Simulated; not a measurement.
# GaAlHF: results and run times by method

GaAlHF has 4 atoms, and is taken here with a charge of +1 and with spin multiplicity 2. A run at the CCSDT(Q)/cc-pVDZ level (64 basis functions) needed 2.7 min, on 1 thread of an Intel Xeon at 2.5 GHz. Every run below took under five minutes.

Neighbour distances: Ga–Al 2.49 Å, Ga–F 1.77 Å, Ga–H 1.57 Å. Single points, run with an electronic-structure code. Settings: cc-pVDZ (64 functions). Hardware for each run: 1 thread of an Intel Xeon at 2.5 GHz.

| Method | Energy (hartree) | Correlation energy (hartree) | Wall time | Notes |
| --- | --- | --- | --- | --- |
| PBE | −2266.89198 | – | 3.9 s | unrestricted |
| r²SCAN | −2267.32958 | – | 9.5 s | unrestricted |
| HF | −2264.91429 | – | 13 s | unrestricted |
| HSE06 | −2266.94134 | – | 8.0 s | unrestricted |
| PBE0 | −2266.95136 | – | 7.0 s | unrestricted |
| ωB97M-V | −2267.27324 | – | 25 s | unrestricted |
| B2PLYP | −2266.81067 | – | 10 s | 20 frozen orbitals; unrestricted |
| MP2 | −2265.18423 | −0.26993 | 9.0 s | 20 frozen orbitals; unrestricted |
| RPA@PBE | −2265.33264 | −0.46935 | 7.0 s | 20 frozen orbitals; unrestricted |
| MRCISD+Q(9,9) | −2265.21229 | – | 2.3 min | frozen core; restricted open-shell |
| CCSD(T) | −2265.21291 | −0.29862 | 29 s | 20 frozen orbitals; unrestricted |
| CCSDT(Q) | −2265.21457 | −0.30027 | 2.7 min | 20 frozen orbitals; unrestricted |

No ratio to PBE is drawn for the higher levels, because of different settings or searches for a lower state. CCSDT(Q) lies 1.66 millihartree below CCSD(T).

The CCSDT(Q) run was launched with `dft run in.yaml --threads 1 --pin off --events-out ev --progress --plain --max-ram 2393MiB`.

Each time is the wall time of a single run on a shared host, where other jobs can slow it. The times of the program are those of a development build of December 2026. Unless noted, its times include a search for a lower state from other starts. The results hold for the settings shown, and need not be converged.
